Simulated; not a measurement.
Timings for C6H8O2: r²SCAN, CCSD(T) and more

C6H8O2 (SMILES OCC1=C(O)C=CC1) has 16 atoms, and is taken here as neutral and with spin multiplicity 1. A run at the CCSD(T)/def2-SVP level (152 basis functions) finished in 1.7 min, on 2 threads of an Arm Neoverse V2.

Neighbour distances: C–O 1.35 to 1.44 Å, C–C 1.35 to 1.51 Å, O–H 0.97 to 0.98 Å, C–H 1.09 to 1.11 Å. Single points, run with an electronic-structure code. Hardware for each run: 2 threads of an Arm Neoverse V2.

Method   Basis                       Energy (hartree)  Correlation energy (hartree)  Wall time  Notes
MP2      def2-TZVPP (360 functions)  −383.14367        −1.44851                      25 s       8 frozen orbitals
CCSD(T)  def2-SVP (152 functions)    −382.52832        −1.26937                      1.7 min    8 frozen orbitals

No ratio is drawn from the two times, since the runs differ in settings.

Another geometry was used too. Neighbour distances: C–O 1.35 to 1.42 Å, C–C 1.34 to 1.50 Å, O–H 0.96 to 0.97 Å, C–H 1.07 to 1.10 Å. Single point, computed with an electronic-structure code. Settings: def2-SVP (152 functions); no search from other starts. r²SCAN-D4 took 4.5 s on 2 threads of an Arm Neoverse V2. Result: energy −383.36257 hartree, HOMO–LUMO gap 3.72 eV.

The CCSD(T)/def2-SVP run was launched with:
    dft run input.yaml --threads 2 --pin off --max-ram 5220MiB --events-out events.jsonl --progress --plain --runs-dir runs

Times are wall-clock times, each measured once on a host shared with other jobs, which makes it rough. The program was a development build of December 2026, and later builds may differ in speed. Unless noted, its times include a search for a lower state from other starts. Results belong to these settings; their convergence is not shown here.
